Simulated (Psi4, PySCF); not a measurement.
# What PBE and MP2 cost for C4H8S2

C4H8S2 (SMILES C1CSCSC1) has 14 atoms, and is taken here as neutral and with spin multiplicity 3, which need not be its ground state. A run at the MP2/6-31G* level (108 basis functions) needed 10 s in Psi4, on 1 thread of an AMD EPYC 9B45 (Zen 5).

Neighbour distances: C–S 1.80 Å, C–C 1.52 Å, C–H 1.09 to 1.10 Å. Single points, computed with Psi4 1.11. Settings: 6-31G* (108 functions); unrestricted.

| Method | Energy (hartree) | Correlation energy (hartree) | Dipole (D) | Wall time | Hardware | Notes |
| --- | --- | --- | --- | --- | --- | --- |
| PBE | −952.84903 | – | 2.77 | 5.3 min | 1 thread, AMD EPYC 7571 | also forces |
| r²SCAN | −953.25449 | – | 2.86 | 2.4 min | 1 thread, AMD EPYC 9B45 (Zen 5) | also forces |
| HF | −950.92552 | – | 2.97 | 5.1 s | 1 thread, AMD EPYC 9B45 (Zen 5) |  |
| B3LYP | −953.43009 | – | 2.76 | 49 s | 1 thread, Intel Xeon 6975P-C (Granite Rapids) |  |
| BHLYP | −953.27551 | – | 2.84 | 49 s | 1 thread, Intel Xeon 6975P-C (Granite Rapids) |  |
| CAM-B3LYP | −953.30326 | – | 2.82 | 66 s | 1 thread, Intel Xeon 6975P-C (Granite Rapids) |  |
| B2PLYP | −952.90409 | – | – | 61 s | 1 thread, Intel Xeon Platinum 8581C (Emerald Rapids) | 14 frozen orbitals; density fitting for correlation |
| MP2 | −951.71005 | −0.78453 | – | 10 s | 1 thread, AMD EPYC 9B45 (Zen 5) | 14 frozen orbitals |

No ratio to PBE is drawn for the higher levels, since the runs differ in hardware and settings.

Another geometry was used too. Neighbour distances: C–S 1.82 Å, C–C 1.53 Å, C–H 1.09 Å. Single points, run with PySCF 2.14.0. Settings: 6-31G* (108 functions); unrestricted. Hardware for each run: 1 thread of an Arm Neoverse V2.

| Method | Energy (hartree) | Dipole (D) |
| --- | --- | --- |
| PBE | −952.85711 | 1.15 |
| TPSS | −953.49311 | 1.18 |
| B3LYP | −953.43587 | 1.13 |

The MP2 run was launched with `psi4 c4h8s2.in c4h8s2.out -n 1`.

Each time is the wall time of a single run on a shared host, where other jobs can slow it. The results hold for the settings shown, and need not be converged.
